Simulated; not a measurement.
# The cost of calculations on C2H3KTe

C2H3KTe (SMILES C=C[Te][K]) has 7 atoms, and is taken here as neutral and with spin multiplicity 1. A run at the r²SCAN-D4/def2-SVP level (93 basis functions) needed 2.1 s, on 2 threads of an Arm Neoverse V1.

Neighbour distances: K–Te 3.24 Å, C–Te 2.08 Å, C–C 1.32 Å, C–H 1.08 to 1.09 Å. Single points, computed with an electronic-structure code. Each run used 2 threads of an Arm Neoverse V1.

| Method | Basis | Energy (hartree) | Wall time | Notes |
| --- | --- | --- | --- | --- |
| r²SCAN-D4 | def2-SVP (93 functions) | −945.84951 | 2.1 s | no search from other starts; core potential |
| HF | STO-3G (53 functions) | −7216.78256 | 0.40 s |  |

No cost ratio is given, since the runs differ in settings.

The r²SCAN-D4/def2-SVP run was launched with `dft run input.yaml --threads 2 --pin off --max-ram 4350MiB --events-out events.jsonl --progress --plain --runs-dir runs`.

Times are wall-clock times, each measured once on a host shared with other jobs, which makes it rough. The program was a development build of December 2026, and later builds may differ in speed. Unless noted, its times include a search for a lower state from other starts. The results hold for the settings shown, and need not be converged.
